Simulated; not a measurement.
What BLYP and CCSD(T) cost for C2H6BFSi

C2H6BFSi (SMILES C=C(F)B[SiH3]) has 11 atoms, and is taken here as neutral and with spin multiplicity 1. A run at the CCSD(T)/def2-TZVPP level (250 basis functions) needed 33 s, on 4 threads of an AMD EPYC 9R45 (Zen 5). Every run below took under a minute.

Neighbour distances include: B–Si 2.01 Å, C–F 1.35 Å, C–C 1.34 Å, B–C 1.53 Å. Single points, run with an electronic-structure code. Each one ran with 4 threads of an AMD EPYC 9R45 (Zen 5).

Method     Basis                       Energy (hartree)  Correlation energy (hartree)  HOMO–LUMO gap (eV)  Dipole (D)  Wall time  Notes
BLYP-D4    def2-TZVPP (250 functions)  −493.99499        –                             3.47                –           0.75 s
revPBE-D4  def2-TZVPP (250 functions)  −493.93933        –                             3.47                –           0.75 s
B97M-V     def2-TZVPP (250 functions)  −493.94534        –                             3.88                –           2.5 s
r²SCAN-D4  def2-TZVPP (250 functions)  −493.90544        –                             3.85                2.02        1.4 s      also forces
BHLYP-D4   def2-TZVPP (250 functions)  −493.95277        –                             7.57                –           1.1 s
HSE06-D4   def2-TZVPP (250 functions)  −493.67366        –                             4.73                –           1.2 s
PBE0-D4    def2-TZVPP (250 functions)  −493.69153        –                             5.51                –           1.0 s
PBE-QIDH   def2-TZVPP (250 functions)  −493.56732        –                             –                   –           2.0 s      9 frozen orbitals
MP2        def2-QZVPP (478 functions)  −493.19040        −0.84658                      –                   –           8.5 s      9 frozen orbitals
RPA@PBE    def2-TZVPP (250 functions)  −493.60341        −1.34018                      –                   –           1.8 s      9 frozen orbitals
CCSD(T)    def2-TZVPP (250 functions)  −493.19615        −0.87009                      –                   –           33 s       9 frozen orbitals

At the same numerical settings on the same kind of machine, PBE-QIDH/def2-TZVPP took about 0.80 times as long as B97M-V/def2-TZVPP, RPA@PBE/def2-TZVPP about 0.71 times and CCSD(T)/def2-TZVPP about 13 times. A ratio under one can come from fewer iterations or a quieter host. No ratio to B97M-V/def2-TZVPP is drawn for MP2/def2-QZVPP, since the runs differ in settings.

Each time is the wall time of a single run on a host shared with other jobs, which makes it rough. The times of the program are those of a development build of December 2026. Unless noted, its times include a search for a lower state from other starts. Results belong to these settings; their convergence is not shown here.
